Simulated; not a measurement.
What r²SCAN and PBE0 cost for C2H4BClF

C2H4BClF (SMILES [CH2+]CB(F)Cl) has 9 atoms, and is taken here with a charge of +1 and with spin multiplicity 3, which need not be its ground state. A run at the PBE0/def2-TZVPD level (233 basis functions) finished in 36 s, on 2 threads of an Intel Xeon at 2.5 GHz (Skylake/Cascade Lake). Every run below took under a minute.

Neighbour distances include: B–Cl 1.70 Å, B–F 1.30 Å, C–C 1.38 Å, B–C 1.82 Å. Single point, computed with an electronic-structure code. Settings: def2-TZVPD (233 functions); unrestricted. PBE0 took 36 s on 2 threads of an Intel Xeon at 2.5 GHz (Skylake/Cascade Lake). Result: energy −662.84779 hartree.

Another geometry was used too. Neighbour distances include: B–Cl 1.64 Å, B–F 1.29 Å, C–C 1.38 Å, B–C 1.79 Å. Single point, computed with an electronic-structure code. Settings: def2-SVP (94 functions); unrestricted; no search from other starts. r²SCAN-D4 took 5.4 s on 2 threads of an Intel Xeon at 2.5 GHz (Skylake/Cascade Lake). Result: energy −662.70136 hartree.

The PBE0/def2-TZVPD run was launched with:
    dft run input.yaml --threads 2 --pin off --max-ram 4350MiB --events-out events.jsonl --progress --plain --runs-dir runs

Times are wall-clock times, each measured once on a host shared with other jobs, which makes it rough. The program was a development build of December 2026, and later builds may differ in speed. Unless noted, its times include a search for a lower state from other starts. Results belong to these settings; their convergence is not shown here.
